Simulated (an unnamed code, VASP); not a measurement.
# How long does G₀W₀+BSE@PBE take for ZnSe?

The system is a crystal of composition ZnSe. A run at the G₀W₀+BSE@PBE level (2 atoms, 6×6×6 k mesh) took 8.9 min in VASP, with 4 MPI ranks on an Intel Xeon Platinum 8375C (Ice Lake).

Cell: 2 atoms, space group F-43m, edges of 4.008 Å, angles of 60°, 22.76 Å³ per atom. Single points, computed with VASP 6.6.1. Settings: no spin polarisation.

| Method | Basis | k mesh | Gap (eV) | Lowest direct exciton (eV) | Pressure (GPa) | Wall time | Hardware | Notes |
| --- | --- | --- | --- | --- | --- | --- | --- | --- |
| PBE | PAW (Se, Zn), 520 eV | 4×4×4 | 1.28 | – | 2.7 | 6.2 s | 1 MPI rank, Intel Xeon Platinum 8559C (Emerald Rapids) |  |
| r²SCAN | PAW (Se, Zn), 520 eV | 8×8×8 | 1.87 | – | 0.0 | 78 s | 1 MPI rank, Intel Xeon Platinum 8488C (Sapphire Rapids) | also fields on a grid |
| HF | PAW (Se, Zn), 520 eV | 4×4×4 | 9.22 | – | 6.5 | 5.5 min | 1 MPI rank, Intel Xeon Platinum 8559C (Emerald Rapids) | also fields on a grid |
| B3LYP | PAW (Se, Zn), 520 eV | 4×4×4 | 2.74 | – | 4.1 | 9.8 min | 1 MPI rank, AMD EPYC 7R13 (Zen 3) |  |
| HSE06 | PAW (Se, Zn), 520 eV | 4×4×4 | 2.43 | – | 1.4 | 3.5 min | 1 MPI rank, Intel Xeon Platinum 8559C (Emerald Rapids) |  |
| HSE06 | PAW (Se, Zn), 520 eV | 5×5×5 | 2.41 | – | 1.2 | 20 min | 1 × NVIDIA H100 + 1 MPI rank, AMD EPYC 7R13 (Zen 3) | also fields on a grid |
| HSE06 | PAW (Se, Zn), 520 eV | 6×6×6 | 2.42 | – | 1.2 | 14 min | 4 MPI ranks, Intel Xeon 6975P-C (Granite Rapids) | PRECFOCK = Fast; also bands on a path |
| PBE0 | PAW (Se, Zn), 520 eV | 4×4×4 | 3.14 | – | 1.2 | 3.2 min | 1 MPI rank, Intel Xeon Platinum 8559C (Emerald Rapids) |  |
| G₀W₀@LDA | PAW (Se_GW, Zn_GW), 500 eV | 4×4×4 | 2.26 | – | – | 2.0 min | 4 MPI ranks, Intel Xeon Platinum 8488C (Sapphire Rapids) | 301 bands; screening to 200 eV; PRECFOCK = Fast |
| G₀W₀@PBE | PAW (Se_GW, Zn_GW), 400 eV | 4×4×4 | 2.38 | – | – | 34 s | 4 MPI ranks, Intel Xeon 6975P-C (Granite Rapids) | 220 bands; screening to 160 eV; PRECFOCK = Fast |
| evGW@PBE | PAW (Se_GW, Zn_GW), 400 eV | 4×4×4 | 2.85 | – | – | 4.0 min | 4 MPI ranks, Intel Xeon Platinum 8488C (Sapphire Rapids) | 216 bands; screening to 160 eV; 4 iterations; PRECFOCK = Fast |
| G₀W₀+BSE@PBE | PAW (Se_GW, Zn_GW), 330 eV | 6×6×6 | 2.43 | 2.20 | – | 8.9 min | 4 MPI ranks, Intel Xeon Platinum 8375C (Ice Lake) | 109 bands; screening to 160 eV; BSE over 6 filled and 8 empty bands; PRECFOCK = Fast in GW |

No ratio to PBE is drawn for the higher levels, because of different hardware or settings or possibly different loads on the hosts. From PBE to B3LYP the gap goes from 1.28 to 2.74 eV. The 2.26 eV of G₀W₀@LDA is a quasiparticle gap; its starting point has 1.04 eV. The exciton of G₀W₀+BSE@PBE is to be compared with that run's direct quasiparticle gap of 2.43 eV. The times of r²SCAN, HF, B3LYP, HSE06 (CPU, 4×4×4 mesh), HSE06 (GPU), HSE06 (CPU, 6×6×6 mesh) and PBE0 include a first step with PBE, which took 15 s, 4.6 s, 9.2 s, 6.0 s, 16 s, 2.5 s and 6.0 s. Of the 8.9 min for G₀W₀+BSE@PBE, the GW step itself took 2.5 min and the BSE step took 6.3 min. A busy host probably lengthened the run of PBE.

The starting cell is the same as above. Relaxations of cell and atoms, run with the unnamed code. Settings: no spin polarisation.

| Method | Basis | k mesh | Relaxed volume (Å³/atom) | Gap (eV) | Notes |
| --- | --- | --- | --- | --- | --- |
| PBE | PAW, 420 eV | 8×8×8 | 23.54 | 1.15 | also fields on a grid |
| r²SCAN+rVV10 | PAW, 500 eV | 8×8×8 | 22.42 | 1.88 |  |
| HF | PAW, 420 eV | 4×4×4 | 25.32 | 8.45 |  |
| HSE06 | PAW, 420 eV | 4×4×4 | 23.27 | 2.34 |  |

No ratio to PBE is drawn for r²SCAN+rVV10 or HSE06, since the runs differ in hardware and settings.

Another cell: 2 atoms, space group F-43m, edges of 4.006 Å, angles of 60°, 22.72 Å³ per atom. Single points, computed with the unnamed code.

| Method | Basis | k mesh | Gap (eV) | Pressure (GPa) | Notes |
| --- | --- | --- | --- | --- | --- |
| LDA | PAW (an earlier set), 600 eV | 6×6×6 | 1.03 | −3.3 | no spin polarisation; also forces and stress |
| r²SCAN+SOC | fully relativistic PAW, 500 eV | 8×8×8 | 1.75 | 0.0 | noncollinear spin; also forces, stress, bands on a path and fields on a grid |
| G₀W₀@PBE | PAW, 420 eV | 6×6×6 | 2.34 | – | 483 empty bands; screening to 260 eV; contour deformation; no spin polarisation |

No ratio to LDA is drawn for r²SCAN+SOC or G₀W₀@PBE, since the runs differ in hardware and settings. The 2.34 eV of G₀W₀@PBE is a quasiparticle gap; its starting point has 1.29 eV.

Each step of the G₀W₀+BSE@PBE run was launched with `mpirun -np 4 vasp_std > vasp.out`.

Times are wall-clock times, each measured once on a shared host, where other jobs can slow it. Other jobs may have used the GPU too. The unnamed code was a development build of December 2026. Gaps are read on the k mesh, which can miss the band edges. The results hold for the settings shown, and need not be converged.
